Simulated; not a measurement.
# What r²SCAN and CCSD(T) cost for C5H6O2

C5H6O2 (SMILES OC1=CCC=C1O) has 13 atoms, and is taken here as neutral and with spin multiplicity 1. A run at the CCSD(T)/def2-SVP level (128 basis functions) needed 12 s, on 2 threads of an Intel Xeon 6975P-C (Granite Rapids). Every run below took under a minute.

Neighbour distances: C–O 1.36 Å, C–C 1.35 to 1.51 Å, O–H 0.97 Å, C–H 1.09 to 1.11 Å. Single points, run with an electronic-structure code. Each run used 2 threads of an Intel Xeon 6975P-C (Granite Rapids).

| Method | Basis | Energy (hartree) | Correlation energy (hartree) | Wall time | Notes |
| --- | --- | --- | --- | --- | --- |
| MP2 | def2-TZVPP (301 functions) | −343.91674 | −1.27178 | 9.0 s | 7 frozen orbitals |
| CCSD(T) | def2-SVP (128 functions) | −343.35403 | −1.10731 | 12 s | 7 frozen orbitals |

No ratio is drawn from the two times, since the runs differ in settings.

Another geometry was used too. Neighbour distances: C–O 1.36 Å, C–C 1.34 to 1.49 Å, O–H 0.97 Å, C–H 1.07 to 1.09 Å. Single point, run with an electronic-structure code. Settings: def2-SVP (128 functions); no search from other starts. r²SCAN-D4 took 1.2 s on 2 threads of an Intel Xeon 6975P-C (Granite Rapids). Result: energy −344.09907 hartree, HOMO–LUMO gap 4.12 eV.

The CCSD(T)/def2-SVP run was launched with `dft run input.yaml --threads 2 --pin off --max-ram 5220MiB --events-out events.jsonl --progress --plain --runs-dir runs`.

Times are wall-clock times, each measured once on a host shared with other jobs, which makes it rough. The program was a development build of December 2026, and later builds may differ in speed. Unless noted, its times include a search for a lower state from other starts. The results hold for the settings shown, and need not be converged.
